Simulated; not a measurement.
# The cost of calculations on AlSiNH4Br

AlSiNH4Br (SMILES [SiH3][N][AlH][Br]) has 8 atoms, and is taken here as neutral and with spin multiplicity 2. A run at the r²SCAN-D4/def2-SVP level (102 basis functions) finished in 4.8 s, on 2 threads of an Arm Neoverse V1. Every run below took under ten seconds.

Neighbour distances include: Al–Br 2.25 Å, Si–N 1.69 Å, Al–N 1.77 Å, Si–H 1.47 Å. Single points, computed with an electronic-structure code. Settings: unrestricted. Hardware for each run: 2 threads of an Arm Neoverse V1.
- r²SCAN-D4 (def2-SVP, 102 functions; no search from other starts): 4.8 s; energy −3162.65843 hartree
- HF (STO-3G, 45 functions): 0.66 s; energy −3125.43528 hartree

No cost ratio is given, since the runs differ in settings.

The r²SCAN-D4/def2-SVP run was launched with `dft run input.yaml --threads 2 --pin off --max-ram 4350MiB --events-out events.jsonl --progress --plain --runs-dir runs`.

Times are wall-clock times, each measured once on a shared host, where other jobs can slow it. The program was a development build of December 2026, and later builds may differ in speed. Unless noted, its times include a search for a lower state from other starts. The results hold for the settings shown, and need not be converged.
